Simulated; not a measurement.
The cost of calculations on C3H6BClO

C3H6BClO has 12 atoms, and is taken here as neutral and with spin multiplicity 1. A run at the CCSD(T)/def2-TZVPP level (281 basis functions) needed 6.3 min, on 4 threads of an Arm Neoverse V1.

Neighbour distances include: B–Cl 1.74 Å, C–O 1.37 Å, C–C 1.35 to 1.49 Å, B–C 1.54 Å. Single points, run with an electronic-structure code. Each one ran with 4 threads of an Arm Neoverse V1.

Method     Basis                       Energy (hartree)  Correlation energy (hartree)  HOMO–LUMO gap (eV)  Dipole (D)  Wall time  Notes
LDA        def2-TZVPP (281 functions)  −674.91303        –                             2.91                –           2.0 s
BLYP-D4    def2-TZVPP (281 functions)  −678.25377        –                             3.00                –           3.1 s
B97M-V     def2-TZVPP (281 functions)  −678.19459        –                             3.46                –           15 s
r²SCAN-D4  def2-TZVPP (281 functions)  −678.16543        –                             3.37                3.18        7.5 s      also forces
HSE06-D4   def2-TZVPP (281 functions)  −677.89520        –                             4.23                –           4.9 s
PBE0-D4    def2-TZVPP (281 functions)  −677.91556        –                             5.00                –           4.6 s
ωB97X-V    def2-TZVPP (281 functions)  −678.18466        –                             9.37                –           11 s
PBE-QIDH   def2-TZVPP (281 functions)  −677.79017        –                             –                   –           9.5 s      10 frozen orbitals
MP2        def2-QZVPP (535 functions)  −677.37656        −1.09592                      –                   –           42 s       10 frozen orbitals
RPA@PBE    def2-TZVPP (281 functions)  −677.85699        −1.66428                      –                   –           10 s       10 frozen orbitals
CCSD(T)    def2-TZVPP (281 functions)  −677.37264        −1.11447                      –                   –           6.3 min    10 frozen orbitals

At the same numerical settings on the same kind of machine, PBE-QIDH/def2-TZVPP took about 4.9 times as long as LDA/def2-TZVPP, RPA@PBE/def2-TZVPP about 5.1 times and CCSD(T)/def2-TZVPP about 190 times. No ratio to LDA/def2-TZVPP is drawn for r²SCAN-D4/def2-TZVPP or MP2/def2-QZVPP, since the runs differ in settings.

The CCSD(T)/def2-TZVPP run was launched with:
    dft run in.yaml --threads 4 --pin off --events-out ev --progress --plain --max-ram 10444MiB

Each time is the wall time of a single run on a host shared with other jobs, which makes it rough. The times of the program are those of a development build of December 2026. Unless noted, its times include a search for a lower state from other starts. The results hold for the settings shown, and need not be converged.
